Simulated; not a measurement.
# Timings for Ag2Cl2: PBE, PBE0 and more

Ag2Cl2 has 4 atoms, and is taken here as neutral and with spin multiplicity 3, which need not be its ground state. A run at the PBE0-D4/def2-TZVPD level (172 basis functions) needed 18 s, on 4 threads of an Arm Neoverse V1. Every run below took under a minute.

Neighbour distances: Ag–Ag 2.86 Å, Ag–Cl 2.36 to 2.66 Å. Single points, computed with an electronic-structure code. Settings: def2-TZVPD (172 functions); unrestricted; no search from other starts; core potential. Each run used 4 threads of an Arm Neoverse V1.

| Method | Energy (hartree) | Wall time | Notes |
| --- | --- | --- | --- |
| PBE-D4 | −1214.09635 | 9.5 s | started from an earlier run |
| r²SCAN-D4 | −1214.47790 | 23 s | started from an earlier run |
| PBE0-D4 | −1214.10961 | 18 s |  |

No ratio to PBE-D4 is drawn for r²SCAN-D4 or PBE0-D4, because of different settings or a start from an earlier run.

The PBE0-D4 run was launched with `dft run in.yaml --threads 4 --pin off --events-out ev --progress --plain --max-ram 3916MiB`.

Times are wall-clock times, each measured once on a host shared with other jobs, which makes it rough. The program was a development build of December 2026, and later builds may differ in speed. The results hold for the settings shown, and need not be converged.
